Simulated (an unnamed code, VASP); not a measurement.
What PBE and HSE06 cost for LuP

The system is a crystal of composition LuP. A run at the HSE06 level (2 atoms, 6×6×6 k mesh) finished in 22 s in the unnamed code, on 2 threads of an Arm Neoverse V2.

Cell: 2 atoms, space group Fm-3m, edges of 3.903 Å, angles of 60°, 21.02 Å³ per atom. Single points with forces and stress, computed with the unnamed code. Settings: no spin polarisation.

Method  Basis        k mesh  Gap (eV)  Pressure (GPa)  Wall time  Hardware                    Notes
PBE     PAW, 420 eV  6×6×6   none      0.6             0.36 s     4 threads, Arm Neoverse V2
r²SCAN  PAW, 500 eV  8×8×8   none      0.0             2.2 s      2 threads, Arm Neoverse V2  also bands on a path
HSE06   PAW, 420 eV  6×6×6   none      1.2             22 s       2 threads, Arm Neoverse V2  also fields on a grid

No ratio to PBE is drawn for r²SCAN or HSE06, since the runs differ in hardware and settings.

Starting cell: 2 atoms, space group Fm-3m, edges of 3.906 Å, angles of 60°, 21.07 Å³ per atom. Relaxations of cell and atoms, run with VASP 6.6.1. Settings: a 16×16×16 k mesh; no spin polarisation.

Method  Basis                Relaxed volume (Å³/atom)  Gap (eV)
PBEsol  PAW (Lu, P), 600 eV  20.29                     none
r²SCAN  PAW (Lu, P), 660 eV  21.15                     none

The HSE06 run was launched with:
    dft run input.yaml --threads 2 --pin off --max-ram 2211MiB --backend cpu --events-out ev --progress --plain --runs-dir out

Each time is the wall time of a single run on a host shared with other jobs, which makes it rough. The unnamed code was a development build of December 2026, and later builds may differ in speed. Results belong to these settings; their convergence is not shown here.
